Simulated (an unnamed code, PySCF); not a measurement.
C5H12BN: results and run times by method

C5H12BN has 19 atoms, and is taken here as neutral and with spin multiplicity 1. A run at the CCSD(T)/def2-SVP level (158 basis functions) finished in 51 s in the unnamed code, on 4 threads of an Arm Neoverse V1, building on an earlier run.

Neighbour distances include: C–N 1.15 Å, B–N 1.59 Å, C–C 1.45 Å, B–C 1.63 Å. Single points, computed with the unnamed code. Settings: no search from other starts; started from an earlier run. Each run used 4 threads of an Arm Neoverse V1.

Method     Basis                      Energy (hartree)  Correlation energy (hartree)  HOMO–LUMO gap (eV)  Dipole (D)  Wall time  Notes
LDA        def2-TZVP (289 functions)  −274.85056        –                             4.44                –           2.1 s
PBE-D4     def2-TZVP (289 functions)  −277.08825        –                             4.51                6.75        4.1 s      also forces
r²SCAN-D4  def2-TZVP (289 functions)  −277.29309        –                             4.95                –           6.5 s
B3LYP-D4   def2-TZVP (289 functions)  −277.50349        –                             6.27                –           4.9 s
PBE0-D4    def2-TZVP (289 functions)  −277.12557        –                             6.73                –           5.0 s
B2PLYP     def2-TZVP (289 functions)  −277.19626        –                             –                   –           10 s       7 frozen orbitals
MP2        def2-TZVP (289 functions)  −276.70773        −1.14960                      –                   –           5.5 s      7 frozen orbitals
CCSD(T)    def2-SVP (158 functions)   −276.34173        −1.08168                      –                   –           51 s       7 frozen orbitals

No ratio to PBE-D4/def2-TZVP is drawn for the higher levels, since the runs differ in settings.

Neighbour distances include: C–N 1.15 Å, B–N 1.59 Å, C–C 1.45 Å, B–C 1.63 Å. NMR calculations, computed with PySCF 2.14.0 (with in-house routines). Settings: pcSseg-1 (179 functions); density fitting. Hardware for each run: 1 thread of an Arm Neoverse V2.

Method  Mean C shielding (ppm)  Mean H shielding (ppm)  HOMO–LUMO gap (eV)  Notes
KT2     154.5                   30.70                   4.62
PBE0    153.8                   30.84                   6.76                also field gradients and fields on a grid

The CCSD(T)/def2-SVP run was launched with:
    dft run in.yaml --threads 4 --pin off --events-out ev --progress --plain --max-ram 4787MiB

Each time is the wall time of a single run on a shared host, where other jobs can slow it. The unnamed code was a development build of December 2026, and later builds may differ in speed. The results hold for the settings shown, and need not be converged.
